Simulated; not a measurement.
C4H6O2 at 2 levels of theory: results, times and hardware

C4H6O2 (SMILES COC(C)=C=O) has 12 atoms, and is taken here as neutral and with spin multiplicity 1. A run at the r²SCAN-D4/def2-SVP level (114 basis functions) needed 1.4 s, on 4 threads of an Arm Neoverse V1.

Neighbour distances: C–O 1.18 to 1.40 Å, C–C 1.30 to 1.51 Å, C–H 1.09 to 1.10 Å. Single points, computed with an electronic-structure code. Each one ran with 4 threads of an Arm Neoverse V1.

Method     Basis                     Energy (hartree)  Wall time  Notes
r²SCAN-D4  def2-SVP (114 functions)  −306.01703        1.4 s      no search from other starts
HF         STO-3G (36 functions)     −300.71239        0.25 s

No cost ratio is given, since the runs differ in settings.

The r²SCAN-D4/def2-SVP run was launched with:
    dft run input.yaml --threads 4 --pin off --max-ram 8700MiB --events-out events.jsonl --progress --plain --runs-dir runs

Each time is the wall time of a single run on a host shared with other jobs, which makes it rough. The program was a development build of December 2026, and later builds may differ in speed. Unless noted, its times include a search for a lower state from other starts. The results hold for the settings shown, and need not be converged.
